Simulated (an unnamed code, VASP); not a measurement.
# Timings for K2SnS3: PBEsol and r²SCAN

The system is a crystal of composition K2SnS3. A relaxation of cell and atoms at the r²SCAN+rVV10 level (6 atoms, 12×12×2 k mesh) took 48 s in the unnamed code, on 2 threads of an AMD EPYC 7R13 (Zen 3).

Starting cell: 6 atoms, space group P-3m1, edges of 3.909, 3.909 and 11.840 Å, angles of 90°, 90° and 120°, 26.11 Å³ per atom. Relaxation of cell and atoms, run with the unnamed code. Settings: plane waves to 500 eV with PAW; a 12×12×2 k mesh; no spin polarisation. r²SCAN+rVV10 took 48 s on 2 threads of an AMD EPYC 7R13 (Zen 3). Result: relaxed volume 26.20 Å³/atom, no gap.

The cell is the same as at the start above. Single point with forces, stress and fields on a grid, run with VASP 6.6.1. Settings: plane waves to 500 eV with PAW (K_sv, S, Sn_d); a 6×6×2 k mesh; no spin polarisation; PBEsol. Result: no gap, pressure 0.0 GPa, largest force 0.010 eV/Å.

The r²SCAN+rVV10 run was launched with `dft run input.yaml --threads 2 --pin off --max-ram 20275MiB --backend cpu --events-out ev --progress --plain --runs-dir out`.

Times are wall-clock times, each measured once on a shared host, where other jobs can slow it. The unnamed code was a development build of December 2026, and later builds may differ in speed. The results hold for the settings shown, and need not be converged.
